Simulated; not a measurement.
Timings for V2B2: PBE, RPA@PBE and more

V2B2 has 4 atoms, and is taken here as neutral and with spin multiplicity 1. A run at the RPA@PBE/def2-TZVP level (152 basis functions) needed 4.8 s, on 4 threads of an AMD EPYC 9R45 (Zen 5), building on an earlier run. Every run below took under a minute.

Neighbour distances: V–V 1.80 Å, V–B 2.12 Å, B–B 1.54 Å. Single points, run with an electronic-structure code. Settings: no search from other starts. Each one ran with 4 threads of an AMD EPYC 9R45 (Zen 5).

Method     Basis                      Energy (hartree)  Correlation energy (hartree)  HOMO–LUMO gap (eV)  Wall time  Notes
PBE-D4     def2-TZVP (152 functions)  −1937.03074       –                             0.62                0.65 s     started from an earlier run
revPBE-D4  def2-TZVP (152 functions)  −1937.35074       –                             0.65                0.65 s     started from an earlier run
r²SCAN-D4  def2-TZVP (152 functions)  −1937.41762       –                             0.89                1.4 s      started from an earlier run
HF         def2-TZVP (152 functions)  −1934.60824       –                             7.55                2.1 s      started from an earlier run
B3LYP-D4   6-31G (72 functions)       −1937.28862       –                             2.19                0.55 s
BHLYP-D4   def2-TZVP (152 functions)  −1937.24329       –                             4.66                2.7 s      started from an earlier run
ωB97M-V    def2-TZVP (152 functions)  −1937.26914       –                             6.70                9.5 s      started from an earlier run
PBE-QIDH   def2-TZVP (152 functions)  −1936.72717       –                             –                   17 s       12 frozen orbitals; started from an earlier run
MP2        def2-TZVP (152 functions)  −1935.87333       −1.26506                      –                   6.5 s      12 frozen orbitals; started from an earlier run
RPA@PBE    def2-TZVP (152 functions)  −1936.30111       −1.83926                      –                   4.8 s      12 frozen orbitals; started from an earlier run

No ratio to PBE-D4/def2-TZVP is drawn for the higher levels, because of different settings or a start from an earlier run.

The RPA@PBE/def2-TZVP run was launched with:
    dft run in.yaml --threads 4 --pin off --events-out ev --progress --plain --max-ram 3916MiB

Times are wall-clock times, each measured once on a host shared with other jobs, which makes it rough. The times of the program are those of a development build of December 2026. The results hold for the settings shown, and need not be converged.
